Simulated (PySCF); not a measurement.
# How long does M06-2X take for C4H8NO?

C4H8NO (SMILES CC[CH]C(N)=O) has 14 atoms, and is taken here as neutral and with spin multiplicity 2. A run at the M06-2X/def2-TZVP level (234 basis functions) needed 60 s in PySCF, on 1 thread of an Arm Neoverse V2. Every run below took under five minutes.

Neighbour distances include: C–O 1.22 Å, C–N 1.37 Å, C–C 1.46 to 1.53 Å, N–H 1.01 Å. Single points, run with PySCF 2.14.0 (with in-house routines). Settings: unrestricted; density fitting. Hardware for each run: 1 thread of an Arm Neoverse V2.

| Method | Basis | Energy (hartree) | Dipole (D) | Wall time |
| --- | --- | --- | --- | --- |
| LC-ωPBE | def2-SVPD (187 functions) | −286.82727 | 3.76 | 28 s |
| M06-2X | def2-TZVP (234 functions) | −287.16693 | 3.68 | 60 s |

No ratio is drawn from the two times, since the runs differ in settings.

Each time is the wall time of a single run on a host shared with other jobs, which makes it rough. Results belong to these settings; their convergence is not shown here.
